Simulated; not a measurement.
# What RPBE and r²SCAN50 cost for C3H6N2

C3H6N2 has 11 atoms, and is taken here with a charge of −1 and with spin multiplicity 2. A run at the r²SCAN50-D3(BJ)-ATM/aug-cc-pVTZ level (368 basis functions) took 4.3 min, on 4 threads of an Arm Neoverse V1. Every run below took under five minutes.

Neighbour distances: C–N 1.26 to 1.46 Å, C–C 1.52 to 1.55 Å, N–H 1.01 to 1.02 Å, C–H 1.09 Å. Single point, computed with an electronic-structure code. Settings: cc-pVDZ (100 functions); unrestricted. RPBE took 3.3 s on 4 threads of an Arm Neoverse V1. Result: energy −227.30703 hartree.

Another geometry was used too. Neighbour distances: C–N 1.28 to 1.51 Å, C–C 1.51 to 1.55 Å, N–H 1.01 to 1.02 Å, C–H 1.07 to 1.12 Å. The geometry need not be a minimum. Single point, run with an electronic-structure code. Settings: aug-cc-pVTZ (368 functions); unrestricted. r²SCAN50-D3(BJ)-ATM took 4.3 min on 4 threads of an Arm Neoverse V1. Result: energy −227.27353 hartree.

The r²SCAN50-D3(BJ)-ATM/aug-cc-pVTZ run was launched with `dft run in.yaml --threads 4 --pin off --events-out ev --progress --plain --max-ram 10444MiB`.

Each time is the wall time of a single run on a shared host, where other jobs can slow it. The program was a development build of December 2026, and later builds may differ in speed. Unless noted, its times include a search for a lower state from other starts. The results hold for the settings shown, and need not be converged.
